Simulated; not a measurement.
# The cost of calculations on C4H10BNS

C4H10BNS (SMILES C=CCCSBN) has 17 atoms, and is taken here as neutral and with spin multiplicity 1. A run at the r²SCAN-D4/def2-SVP level (152 basis functions) needed 2.4 s, on 4 threads of an Arm Neoverse V1. Every run below took under ten seconds.

Neighbour distances include: C–S 1.84 Å, B–S 1.80 Å, C–C 1.32 to 1.53 Å, B–N 1.39 Å. Single points, computed with an electronic-structure code. Each one ran with 4 threads of an Arm Neoverse V1.
- r²SCAN-D4 (def2-SVP, 152 functions; no search from other starts): 2.4 s; energy −635.81037 hartree
- HF (STO-3G, 49 functions): 0.20 s; energy −626.77324 hartree

No ratio is drawn from the two times, since the runs differ in settings.

The r²SCAN-D4/def2-SVP run was launched with `dft run input.yaml --threads 4 --pin off --max-ram 7830MiB --events-out events.jsonl --progress --plain --runs-dir runs`.

Each time is the wall time of a single run on a host shared with other jobs, which makes it rough. The times of the program are those of a development build of December 2026. Unless noted, its times include a search for a lower state from other starts. The results hold for the settings shown, and need not be converged.
